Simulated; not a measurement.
# C16H10S2Se4: results and run times by method

C16H10S2Se4 has 32 atoms, and is taken here with a charge of +1 and with spin multiplicity 2. A run at the PBE0-D4/def2-TZVP level (822 basis functions) needed 25 s, on one NVIDIA H100 GPU and 2 threads of an AMD EPYC 7R13 (Zen 3).

Neighbour distances include: C–Se 1.89 to 1.91 Å, C–S 1.76 Å, C–C 1.39 to 1.44 Å, S–H 1.36 Å. Single points, computed with an electronic-structure code. Settings: def2-TZVP (822 functions); unrestricted; no search from other starts; density fitting. Each one ran with one NVIDIA H100 GPU and 2 threads of an AMD EPYC 7R13 (Zen 3).
- PBE-D4 (started from an earlier run): 15 s; energy −11015.82674 hartree
- PBE0-D4: 25 s; energy −11016.20025 hartree

No cost ratio is given, since the runs differ in settings.

The PBE0-D4 run was launched with `dft run in.yaml --threads 2 --pin off --events-out ev --progress --plain --max-ram 32768MiB --backend cuda --devices 0, --max-vram 18GiB`.

Each time is the wall time of a single run on a host shared with other jobs, which makes it rough. Other jobs may have used the GPU too. The program was a development build of December 2026, and later builds may differ in speed. The results hold for the settings shown, and need not be converged.
